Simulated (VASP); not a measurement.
# The cost of calculations on Be2CdO3

The system is a crystal of composition Be2CdO3. A run at the r²SCAN level (12 atoms, 6×6×8 k mesh) needed 23 min in VASP, with 1 MPI rank on an AMD EPYC (Zen 5).

Cell: 12 atoms, space group Cmcm, edges of 5.527, 5.527 and 4.053 Å, angles of 90°, 90° and 106.5°, 9.89 Å³ per atom. Single points with forces and stress, computed with VASP 6.6.1. Settings: a 6×6×8 k mesh; no spin polarisation. Each run used 1 MPI rank on an AMD EPYC (Zen 5).
- PBE (plane waves to 600 eV with PAW (Be, Cd, O); also fields on a grid): 5.6 min; gap 1.56 eV, pressure 0.3 GPa, largest force 0.052 eV/Å
- r²SCAN (plane waves to 660 eV with PAW (Be, Cd, O)): 23 min; gap 2.11 eV, pressure −4.6 GPa, largest force 0.244 eV/Å

No ratio is drawn from the two times, since the runs differ in settings. The time of r²SCAN includes a first step with PBE, which took 5.7 min.

Each step of the r²SCAN run was launched with `mpirun -np 1 vasp_std > vasp.out`.

Each time is the wall time of a single run on a host shared with other jobs, which makes it rough. Gaps are read on the k mesh, which can miss the band edges. The results hold for the settings shown, and need not be converged.
